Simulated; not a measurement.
# Timings for CsBrF: PBEsol and r²SCAN

The system is a crystal of composition CsBrF. A relaxation of cell and atoms at the r²SCAN+rVV10 level (6 atoms, 6×6×6 k mesh) needed 2.3 min, on 2 threads of an AMD EPYC 7R13 (Zen 3). Every run below took under five minutes.

Starting cell: 6 atoms, space group R-3m, edges of 11.466 Å, angles of 24.4°, 37.67 Å³ per atom. Relaxation of cell and atoms, computed with an electronic-structure code. Settings: plane waves to 500 eV with PAW; a 6×6×6 k mesh; no spin polarisation. r²SCAN+rVV10 took 2.3 min on 2 threads of an AMD EPYC 7R13 (Zen 3). Result: relaxed volume 36.26 Å³/atom, no gap.

Starting cell: 6 atoms, space group R-3m, edges of 8.873 Å, angles of 33.1°, 30.86 Å³ per atom. Relaxation of cell and atoms, run with an electronic-structure code. Further output: fields on a grid. Settings: plane waves to 420 eV with PAW; a 6×6×6 k mesh; no spin polarisation. PBEsol took 90 s on 2 threads of an AMD EPYC 7R13 (Zen 3). Result: relaxed volume 37.67 Å³/atom, no gap.

The r²SCAN+rVV10 run was launched with `dft run input.yaml --threads 2 --pin off --max-ram 20275MiB --backend cpu --events-out ev --progress --plain --runs-dir out`.

Each time is the wall time of a single run on a shared host, where other jobs can slow it. The times of the program are those of a development build of December 2026. Results belong to these settings; their convergence is not shown here.
